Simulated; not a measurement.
# C3H11BSe at 2 levels of theory: results, times and hardware

C3H11BSe (SMILES CCC[BH2-][SeH2+]) has 16 atoms, and is taken here as neutral and with spin multiplicity 1. A run at the r²SCAN-D4/def2-SVP level (143 basis functions) took 2.9 s, on 2 threads of an Arm Neoverse V2. Every run below took under ten seconds.

Neighbour distances include: B–Se 2.21 Å, C–C 1.52 to 1.53 Å, B–C 1.61 Å, Se–H 1.45 Å. Single points, computed with an electronic-structure code. Hardware for each run: 2 threads of an Arm Neoverse V2.

| Method | Basis | Energy (hartree) | HOMO–LUMO gap (eV) | Wall time | Notes |
| --- | --- | --- | --- | --- | --- |
| r²SCAN-D4 | def2-SVP (143 functions) | −2546.81698 | 5.60 | 2.9 s | no search from other starts |
| HF | STO-3G (49 functions) | −2516.53289 | – | 0.26 s |  |

No ratio is drawn from the two times, since the runs differ in settings.

The r²SCAN-D4/def2-SVP run was launched with `dft run input.yaml --threads 2 --pin off --max-ram 6090MiB --events-out events.jsonl --progress --plain --runs-dir runs`.

Times are wall-clock times, each measured once on a host shared with other jobs, which makes it rough. The times of the program are those of a development build of December 2026. Unless noted, its times include a search for a lower state from other starts. The results hold for the settings shown, and need not be converged.
